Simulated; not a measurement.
# How long does CCSD(T) take for GaSi2H5F?

GaSi2H5F has 9 atoms, and is taken here with a charge of +1 and with spin multiplicity 1. A run at the CCSD(T)/def2-SVP level (107 basis functions) took 7.8 s, on 2 threads of an Arm Neoverse V2. Every run below took under a minute.

Neighbour distances: Ga–F 2.10 Å, Si–Si 2.35 Å, Si–F 1.76 Å, Si–H 1.48 to 1.49 Å. Single points, run with an electronic-structure code. Hardware for each run: 2 threads of an Arm Neoverse V2.

| Method | Basis | Energy (hartree) | Correlation energy (hartree) | HOMO–LUMO gap (eV) | Wall time | Notes |
| --- | --- | --- | --- | --- | --- | --- |
| PBE0 | def2-TZVPD (225 functions) | −2605.96392 | – | 5.77 | 9.9 s | also forces |
| MP2 | def2-TZVPP (233 functions) | −2604.05761 | −0.67846 | – | 5.4 s | 20 frozen orbitals |
| CCSD(T) | def2-SVP (107 functions) | −2603.41592 | −0.61827 | – | 7.8 s | 20 frozen orbitals |

No ratio to PBE0/def2-TZVPD is drawn for MP2/def2-TZVPP or CCSD(T)/def2-SVP, since the runs differ in settings.

Another geometry was used too. Neighbour distances: Ga–F 2.09 Å, Si–Si 2.35 Å, Si–F 1.99 Å, Si–H 1.46 to 1.47 Å. Single point, run with an electronic-structure code. Settings: def2-SVP (107 functions); no search from other starts. r²SCAN-D4 took 2.2 s on 2 threads of an Arm Neoverse V2. Result: energy −2605.85868 hartree, HOMO–LUMO gap 5.47 eV.

The CCSD(T)/def2-SVP run was launched with `dft run input.yaml --threads 2 --pin off --max-ram 4350MiB --events-out events.jsonl --progress --plain --runs-dir runs`.

Times are wall-clock times, each measured once on a shared host, where other jobs can slow it. The program was a development build of December 2026, and later builds may differ in speed. Unless noted, its times include a search for a lower state from other starts. The results hold for the settings shown, and need not be converged.
